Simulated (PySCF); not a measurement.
# The cost of calculations on C6H11O2P

C6H11O2P (SMILES CP1(=O)CCC(=O)CC1) has 20 atoms, and is taken here as neutral and with spin multiplicity 1. An NMR calculation at the PBE0/pcSseg-1 level (215 basis functions) needed 39 s in PySCF, on 1 thread of an Arm Neoverse V1.

Neighbour distances include: P–O 1.50 Å, C–P 1.81 to 1.83 Å, C–O 1.21 Å, C–C 1.52 to 1.53 Å. NMR calculations, computed with PySCF 2.14.0 (with in-house routines). Settings: pcSseg-1 (215 functions); density fitting. Hardware for each run: 1 thread of an Arm Neoverse V1.

| Method | Mean C shielding (ppm) | Mean H shielding (ppm) | HOMO–LUMO gap (eV) | Wall time | Notes |
| --- | --- | --- | --- | --- | --- |
| B97-2 | 123.3 | 29.47 | 6.23 | 37 s |  |
| PBE0 | 121.8 | 29.16 | 6.69 | 39 s | continuum solvent, dimethylsulfoxide |

No cost ratio is given, since the runs differ in settings.

Times are wall-clock times, each measured once on a host shared with other jobs, which makes it rough. The results hold for the settings shown, and need not be converged.
